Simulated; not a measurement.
What HF and r²SCAN cost for Si2PH3

Si2PH3 (SMILES P.[Si][Si]) has 6 atoms, and is taken here as neutral and with spin multiplicity 1. A run at the r²SCAN-D4/def2-SVP level (69 basis functions) took 4.6 s, on 1 thread of an Intel Xeon at 2.5 GHz (Skylake/Cascade Lake). Every run below took under ten seconds.

Neighbour distances: Si–Si 2.19 Å, P–H 1.38 to 1.39 Å. No bond of normal length joins PH3 and Si2, which come within 2.47 Å. Single points, run with an electronic-structure code. Each run used 1 thread of an Intel Xeon at 2.5 GHz (Skylake/Cascade Lake).

Method     Basis                    Energy (hartree)  Wall time  Notes
r²SCAN-D4  def2-SVP (69 functions)  −921.59436        4.6 s      no search from other starts
HF         STO-3G (30 functions)    −909.59128        1.4 s

No cost ratio is given, since the runs differ in settings. A busy host probably lengthened the run of r²SCAN-D4/def2-SVP.

The r²SCAN-D4/def2-SVP run was launched with:
    dft run input.yaml --threads 1 --pin off --max-ram 2610MiB --events-out events.jsonl --progress --plain --runs-dir runs

Times are wall-clock times, each measured once on a shared host, where other jobs can slow it. The times of the program are those of a development build of December 2026. Unless noted, its times include a search for a lower state from other starts. Results belong to these settings; their convergence is not shown here.
